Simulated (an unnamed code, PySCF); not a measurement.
# C6H7F3 at 3 levels of theory: results, times and hardware

C6H7F3 (SMILES CC#CC(C)C(F)(F)F) has 16 atoms, and is taken here as neutral and with spin multiplicity 1. An NMR calculation at the PBE0/6-31++G** level (204 basis functions) finished in PySCF, on 1 thread of an Arm Neoverse V1.

Neighbour distances: C–F 1.34 to 1.35 Å, C–C 1.20 to 1.53 Å, C–H 1.09 to 1.10 Å. Single points, computed with the unnamed code. Hardware for each run: 4 threads of an Arm Neoverse V2.

| Method | Basis | Energy (hartree) | Wall time | Notes |
| --- | --- | --- | --- | --- |
| r²SCAN-D4 | def2-SVP (161 functions) | −531.67246 | 1.8 s | no search from other starts |
| HF | STO-3G (52 functions) | −522.57365 | 0.20 s |  |

No cost ratio is given, since the runs differ in settings.

Neighbour distances: C–F 1.34 to 1.35 Å, C–C 1.20 to 1.53 Å, C–H 1.09 to 1.10 Å. NMR calculation, run with PySCF 2.14.0 (with in-house routines). Settings: 6-31++G** (204 functions); density fitting; continuum solvent, water; PBE0 on 1 thread of an Arm Neoverse V1. Result: mean C shielding 141.6 ppm, mean H shielding 29.76 ppm, HOMO–LUMO gap 7.63 eV.

The r²SCAN-D4/def2-SVP run was launched with `dft run input.yaml --threads 4 --pin off --max-ram 7830MiB --events-out events.jsonl --progress --plain --runs-dir runs`.

Each time is the wall time of a single run on a host shared with other jobs, which makes it rough. The unnamed code was a development build of December 2026, and later builds may differ in speed. Unless noted, its times include a search for a lower state from other starts. Results belong to these settings; their convergence is not shown here.
